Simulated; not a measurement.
The cost of calculations on CH4F2O2Si

CH4F2O2Si (SMILES O[SiH2]C(O)(F)F) has 10 atoms, and is taken here as neutral and with spin multiplicity 1. A run at the CCSD(T)/def2-TZVPP level (253 basis functions) finished in 4.0 min, on 4 threads of an Arm Neoverse V2. Every run below took under five minutes.

Neighbour distances include: Si–O 1.64 Å, Si–C 1.93 Å, C–F 1.37 to 1.38 Å, C–O 1.35 Å. Single points, run with an electronic-structure code. Each run used 4 threads of an Arm Neoverse V2.

Method      Basis                       Energy (hartree)  Correlation energy (hartree)  HOMO–LUMO gap (eV)  Dipole (D)  Wall time  Notes
LDA         def2-TZVPP (253 functions)  −676.52047        –                             6.30                –           1.1 s
revPBE-D4   def2-TZVPP (253 functions)  −680.20152        –                             6.47                –           1.9 s
B97M-V      def2-TZVPP (253 functions)  −680.17782        –                             7.08                –           7.5 s
r²SCAN-D4   def2-TZVPP (253 functions)  −680.17511        –                             7.23                0.91        4.6 s      also forces
HSE06-D4    def2-TZVPP (253 functions)  −679.83933        –                             8.09                –           3.0 s
PBE0-D4     def2-TZVPP (253 functions)  −679.86284        –                             8.87                –           2.9 s
r²SCANh-D4  def2-TZVPP (253 functions)  −680.15078        –                             8.11                –           4.7 s
PBE-QIDH    def2-TZVPP (253 functions)  −679.72389        –                             –                   –           5.5 s      10 frozen orbitals
MP2         def2-QZVPP (475 functions)  −679.36349        −1.36505                      –                   –           21 s       10 frozen orbitals
RPA@PBE     def2-TZVPP (253 functions)  −679.83288        −1.94307                      –                   –           4.9 s      10 frozen orbitals
CCSD(T)     def2-TZVPP (253 functions)  −679.29429        −1.32249                      –                   –           4.0 min    10 frozen orbitals

On like hardware and at like settings, PBE-QIDH/def2-TZVPP took about 4.8 times as long as LDA/def2-TZVPP, RPA@PBE/def2-TZVPP about 4.3 times and CCSD(T)/def2-TZVPP about 210 times. No ratio to LDA/def2-TZVPP is drawn for r²SCAN-D4/def2-TZVPP or MP2/def2-QZVPP, since the runs differ in settings.

The CCSD(T)/def2-TZVPP run was launched with:
    dft run in.yaml --threads 4 --pin off --events-out ev --progress --plain --max-ram 10444MiB

Times are wall-clock times, each measured once on a host shared with other jobs, which makes it rough. The program was a development build of December 2026, and later builds may differ in speed. Unless noted, its times include a search for a lower state from other starts. The results hold for the settings shown, and need not be converged.
